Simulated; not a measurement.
# CH3BClFO at 2 levels of theory: results, times and hardware

CH3BClFO (SMILES OB(Cl)CF) has 8 atoms, and is taken here as neutral and with spin multiplicity 3, which need not be its ground state. A run at the RPA@HSE06/aug-cc-pVDZ level (146 basis functions) needed 38 s, on 2 threads of an Arm Neoverse V2. Every run below took under five minutes.

Neighbour distances include: B–Cl 1.75 Å, C–F 1.38 Å, B–O 1.35 Å, B–C 1.58 Å. Single points, run with an electronic-structure code. Settings: unrestricted. Hardware for each run: 2 threads of an Arm Neoverse V2.
- r²SCAN0-D3(BJ) (ANO-RCC-VTZP, 196 functions): 2.1 min; energy −701.41200 hartree
- RPA@HSE06 (aug-cc-pVDZ, 146 functions; no frozen orbitals): 38 s; energy −699.09346 hartree, correlation energy −1.16695 hartree

No cost ratio is given, since the runs differ in settings.

The RPA@HSE06/aug-cc-pVDZ run was launched with `dft run in.yaml --threads 2 --pin off --events-out ev --progress --plain --max-ram 4352MiB`.

Each time is the wall time of a single run on a host shared with other jobs, which makes it rough. The program was a development build of December 2026, and later builds may differ in speed. Unless noted, its times include a search for a lower state from other starts. Results belong to these settings; their convergence is not shown here.
